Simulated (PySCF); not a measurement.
# C5H7BN2O2: results and run times by method

C5H7BN2O2 (SMILES Nc1ccc(B(O)O)nc1) has 17 atoms, and is taken here as neutral and with spin multiplicity 1. An NMR calculation at the PBE0/pcSseg-1 level (205 basis functions) needed 34 s in PySCF, on 1 thread of an Arm Neoverse V1. Every run below took under five minutes.

Neighbour distances include: C–N 1.32 to 1.37 Å, B–O 1.36 Å, C–C 1.39 to 1.41 Å, B–C 1.57 Å. TDDFT calculation with polarisability, computed with PySCF 2.14.0 (with in-house routines). Settings: def2-SVPD (262 functions); density fitting; continuum solvent, acetone. CAM-B3LYP (6 singlets) took 74 s on 1 thread of an Arm Neoverse V1. Result: lowest singlet excitation 4.60 eV, HOMO–LUMO gap 7.60 eV.

The geometry is the same as above. NMR calculation, computed with PySCF 2.14.0 (with in-house routines). Settings: pcSseg-1 (205 functions); density fitting; continuum solvent, cyclohexane. PBE0 took 34 s on 1 thread of an Arm Neoverse V1. Result: mean C shielding 46.1 ppm, mean H shielding 25.35 ppm, HOMO–LUMO gap 5.50 eV.

Times are wall-clock times, each measured once on a shared host, where other jobs can slow it. The results hold for the settings shown, and need not be converged.
